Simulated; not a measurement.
# Timings for C2H7InOSi: PBE, CCSD(T) and more

C2H7InOSi has 12 atoms, and is taken here as neutral and with spin multiplicity 1. A run at the CCSD(T)/def2-TZVPP level (283 basis functions) needed 7.0 s, on one NVIDIA H100 GPU and 2 threads of an AMD EPYC 7R13 (Zen 3). Every run below took under ten seconds.

Neighbour distances include: In–C 2.33 Å, Si–O 1.63 Å, Si–C 1.85 Å, C–O 1.44 Å. Single points, run with an electronic-structure code. Settings: core potential. Each run used one NVIDIA H100 GPU and 2 threads of an AMD EPYC 7R13 (Zen 3).

| Method | Basis | Energy (hartree) | Correlation energy (hartree) | HOMO–LUMO gap (eV) | Dipole (D) | Wall time | Notes |
| --- | --- | --- | --- | --- | --- | --- | --- |
| PBE-D4 | def2-TZVPP (283 functions) | −635.04130 | – | 2.23 | 0.59 | 2.4 s | also forces |
| r²SCAN-D4 | def2-TZVPP (283 functions) | −635.33166 | – | 2.61 | 0.61 | 3.0 s | also forces |
| B3LYP-D4 | def2-TZVPP (283 functions) | −635.49000 | – | 3.50 | 0.77 | 4.8 s | also forces |
| PBE0-D4 | def2-TZVPP (283 functions) | −635.07838 | – | 3.88 | – | 2.9 s |  |
| ωB97X-V | def2-TZVPP (283 functions) | −635.25460 | – | 7.68 | – | 6.0 s |  |
| B2PLYP | def2-TZVPP (283 functions) | −634.91418 | – | – | – | 4.9 s | 12 frozen orbitals |
| MP2 | def2-QZVPP (533 functions) | −634.15791 | −1.22796 | – | – | 4.2 s | 12 frozen orbitals |
| CCSD(T) | def2-TZVPP (283 functions) | −633.97328 | −1.06122 | – | – | 7.0 s | 12 frozen orbitals |

No ratio to PBE-D4/def2-TZVPP is drawn for the higher levels, because of different settings or a GPU on a shared host.

The CCSD(T)/def2-TZVPP run was launched with `dft run in.yaml --threads 2 --pin off --events-out ev --progress --plain --max-ram 22528MiB --backend cuda --devices 0, --max-vram 18GiB`.

Times are wall-clock times, each measured once on a shared host, where other jobs can slow it. Other jobs may have used the GPU too. The program was a development build of December 2026, and later builds may differ in speed. Unless noted, its times include a search for a lower state from other starts. The results hold for the settings shown, and need not be converged.
